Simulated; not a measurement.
# C6H3FGe: results and run times by method

C6H3FGe has 11 atoms, and is taken here with a charge of +1 and with spin multiplicity 2. A run at the PBE0/def2-SVPD level (205 basis functions) took 89 s, on 2 threads of an Arm Neoverse V1. Every run below took under five minutes.

Neighbour distances: Ge–F 1.73 Å, Ge–C 1.88 Å, C–C 1.21 Å, C–H 1.08 Å. Single point, run with an electronic-structure code. Settings: def2-SVPD (205 functions); unrestricted. PBE0 took 89 s on 2 threads of an Arm Neoverse V1. Result: energy −2405.60411 hartree.

Another geometry was used too. Neighbour distances: Ge–F 1.72 Å, Ge–C 1.75 to 1.93 Å, C–C 1.24 to 1.33 Å, C–H 0.92 to 1.23 Å. The geometry need not be a minimum. Single point, computed with an electronic-structure code. Settings: ANO-RCC-VTZP (295 functions); unrestricted. r²SCANh took 2.5 min on 8 threads of an Arm Neoverse V1. Result: energy −2428.56541 hartree.

The PBE0/def2-SVPD run was launched with `dft run input.yaml --threads 2 --pin off --max-ram 6090MiB --events-out events.jsonl --progress --plain --runs-dir runs`.

Each time is the wall time of a single run on a host shared with other jobs, which makes it rough. The times of the program are those of a development build of December 2026. Unless noted, its times include a search for a lower state from other starts. Results belong to these settings; their convergence is not shown here.
